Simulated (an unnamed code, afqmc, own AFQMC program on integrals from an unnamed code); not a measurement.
# The cost of calculations on CH3Cl2Y

CH3Cl2Y has 7 atoms, and is taken here as neutral and with spin multiplicity 1.

Neighbour distances: Y–Cl 2.46 Å, Y–C 2.31 Å, C–H 1.11 Å. Single points, run with the unnamed code. Settings: core potential.

| Method | Basis | Energy (hartree) | Correlation energy (hartree) | Wall time | Hardware | Notes |
| --- | --- | --- | --- | --- | --- | --- |
| PBE | def2-TZVP (163 functions) | −998.41334 | – | 6.5 s | 1 thread, AMD EPYC 7R13 (Zen 3) | unrestricted |
| r²SCAN | def2-TZVP (163 functions) | −998.77939 | – | 14 s | 1 thread, AMD EPYC 7R13 (Zen 3) | unrestricted |
| HF | def2-TZVP (163 functions) | −996.72958 | – | 5.5 s | 1 × NVIDIA H100 + 1 thread, AMD EPYC 7R13 (Zen 3) | unrestricted |
| B3LYP | def2-TZVP (163 functions) | −998.89658 | – | 9.0 s | 1 thread, AMD EPYC 7R13 (Zen 3) | unrestricted |
| PBE0 | def2-TZVP (163 functions) | −998.48322 | – | 9.0 s | 1 thread, AMD EPYC 7R13 (Zen 3) | unrestricted |
| ωB97M-V | def2-TZVP (163 functions) | −998.70195 | – | 28 s | 1 thread, AMD EPYC 7R13 (Zen 3) | unrestricted |
| B2PLYP | def2-TZVP (163 functions) | −998.40552 | – | 11 s | 1 thread, AMD EPYC 7R13 (Zen 3) | 15 frozen orbitals; unrestricted |
| CCSD(T) | def2-TZVPP (213 functions) | −997.42999 | −0.69698 | 2.5 s | 1 × NVIDIA H100 + 1 thread, AMD EPYC 7R13 (Zen 3) | 15 frozen orbitals |
| CCSD(T) | def2-QZVPP (368 functions) | −997.51475 | −0.75156 | 11 s | 1 × NVIDIA H100 + 1 thread, AMD EPYC 7R13 (Zen 3) | 15 frozen orbitals |

No ratio to PBE/def2-TZVP is drawn for the higher levels, because of different hardware or settings or searches for a lower state.

The geometry is the same as above. Single point, computed with afqmc (an in-house AFQMC program). Settings: def2-TZVP (163 functions); 24 correlated electrons; integrals made beforehand; AFQMC/CISD (phaseless, with the CISD trial state; statistical error 0.45 millihartree) on one NVIDIA H100 GPU and 2 threads of an AMD EPYC 7R13 (Zen 3). Result: energy −997.41165 hartree.

Neighbour distances at the start: Y–Cl 2.44 to 2.45 Å, Y–C 2.36 Å, C–H 1.09 to 1.10 Å. Geometry optimisation, run with the unnamed code. Settings: def2-SVP (96 functions); core potential. PBE0 took 20 s on one NVIDIA H100 GPU and 1 thread of an AMD EPYC 7R13 (Zen 3). Result: energy −998.12118 hartree, dipole 1.46 D.

The AFQMC/CISD/def2-TZVP run was launched with `afqmc ham --method phaseless --trial cisd --walkers 900 --populations 20 --least-time 60 --time-step 0.005 --steps-per-block 50 --equilibration-blocks 40 --max-blocks 4000 --target-error 0.0003 --factor-cut 1e-05 --seed 4242 --release-times 0.21,0.42,0.63,0.9 --release-step 0.03 --release-every 5 --taylor-order 6`.

Each time is the wall time of a single run on a shared host, where other jobs can slow it. Other jobs may have used the GPU too. The unnamed code was a development build of December 2026, and later builds may differ in speed. Unless noted, its times include a search for a lower state from other starts. The results hold for the settings shown, and need not be converged.
